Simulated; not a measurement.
# Timings for CH4MoO3S: r²SCAN and PBE0

CH4MoO3S (SMILES C[O][Mo](=[O])([OH])=[S]) has 10 atoms, and is taken here as neutral and with spin multiplicity 3, which need not be its ground state. A run at the PBE0/def2-SVPD level (182 basis functions) finished in 24 s, on 2 threads of an Intel Xeon 6975P-C (Granite Rapids). Every run below took under a minute.

Neighbour distances include: Mo–S 2.12 Å, Mo–O 1.67 to 1.86 Å, C–O 1.40 Å, O–H 0.96 Å. Single point, computed with an electronic-structure code. Settings: def2-SVPD (182 functions); unrestricted; core potential. PBE0 took 24 s on 2 threads of an Intel Xeon 6975P-C (Granite Rapids). Result: energy −731.88407 hartree.

Another geometry was used too. Neighbour distances include: Mo–S 2.13 Å, Mo–O 1.69 to 1.88 Å, C–O 1.41 Å, O–H 0.97 Å. Single point, computed with an electronic-structure code. Settings: def2-SVP (125 functions); unrestricted; no search from other starts; core potential. r²SCAN-D4 took 6.6 s on 2 threads of an Intel Xeon 6975P-C (Granite Rapids). Result: energy −732.19257 hartree.

The PBE0/def2-SVPD run was launched with `dft run input.yaml --threads 2 --pin off --max-ram 5220MiB --events-out events.jsonl --progress --plain --runs-dir runs`.

Each time is the wall time of a single run on a host shared with other jobs, which makes it rough. The times of the program are those of a development build of December 2026. Unless noted, its times include a search for a lower state from other starts. The results hold for the settings shown, and need not be converged.
